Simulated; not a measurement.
# CH6AsGaO: results and run times by method

CH6AsGaO has 10 atoms, and is taken here as neutral and with spin multiplicity 1. A run at the CCSD(T)/def2-SVP level (122 basis functions) needed 38 s, on 2 threads of an Intel Xeon at 2.5 GHz (Skylake/Cascade Lake).

Neighbour distances include: C–As 2.01 Å, Ga–O 1.79 Å, C–O 1.39 Å, As–H 1.53 Å. Single points, computed with an electronic-structure code. Each one ran with 2 threads of an Intel Xeon at 2.5 GHz (Skylake/Cascade Lake).

| Method | Basis | Energy (hartree) | Correlation energy (hartree) | Wall time | Notes |
| --- | --- | --- | --- | --- | --- |
| MP2 | def2-TZVPP (242 functions) | −4274.62143 | −0.92039 | 19 s | 20 frozen orbitals |
| CCSD(T) | def2-SVP (122 functions) | −4273.87008 | −0.83464 | 38 s | 20 frozen orbitals |

No ratio is drawn from the two times, since the runs differ in settings.

Another geometry was used too. Neighbour distances include: C–As 1.99 Å, Ga–O 1.71 Å, C–O 1.40 Å, As–H 1.51 Å. Single point, computed with an electronic-structure code. Settings: def2-SVP (122 functions); no search from other starts. r²SCAN-D4 took 3.6 s on 2 threads of an Intel Xeon at 2.5 GHz (Skylake/Cascade Lake). Result: energy −4276.96061 hartree.

The CCSD(T)/def2-SVP run was launched with `dft run input.yaml --threads 2 --pin off --max-ram 4350MiB --events-out events.jsonl --progress --plain --runs-dir runs`.

Times are wall-clock times, each measured once on a host shared with other jobs, which makes it rough. The program was a development build of December 2026, and later builds may differ in speed. Unless noted, its times include a search for a lower state from other starts. Results belong to these settings; their convergence is not shown here.
